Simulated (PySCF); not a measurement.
# C5H10Cl2: results and run times by method

C5H10Cl2 (SMILES CCCC(Cl)CCl) has 17 atoms, and is taken here as neutral and with spin multiplicity 1. An NMR calculation at the PBE0/pcSseg-1 level (183 basis functions) needed 31 s in PySCF, on 1 thread of an Intel Xeon Platinum 8488C (Sapphire Rapids).

Neighbour distances: C–Cl 1.78 to 1.79 Å, C–C 1.52 to 1.53 Å, C–H 1.09 Å. NMR calculations with field gradients, computed with PySCF 2.14.0 (with in-house routines). Settings: density fitting.

| Method | Basis | Mean C shielding (ppm) | Mean H shielding (ppm) | HOMO–LUMO gap (eV) | Wall time | Hardware |
| --- | --- | --- | --- | --- | --- | --- |
| HCTH407 | 6-31G* (126 functions) | 152.5 | 30.28 | 6.40 | 17 s | 1 thread, Intel Xeon 6975P-C (Granite Rapids) |
| PBE0 | pcSseg-1 (183 functions) | 145.9 | 29.66 | 8.95 | 31 s | 1 thread, Intel Xeon Platinum 8488C (Sapphire Rapids) |

No cost ratio is given, since the runs differ in hardware and settings.

Each time is the wall time of a single run on a host shared with other jobs, which makes it rough. The results hold for the settings shown, and need not be converged.
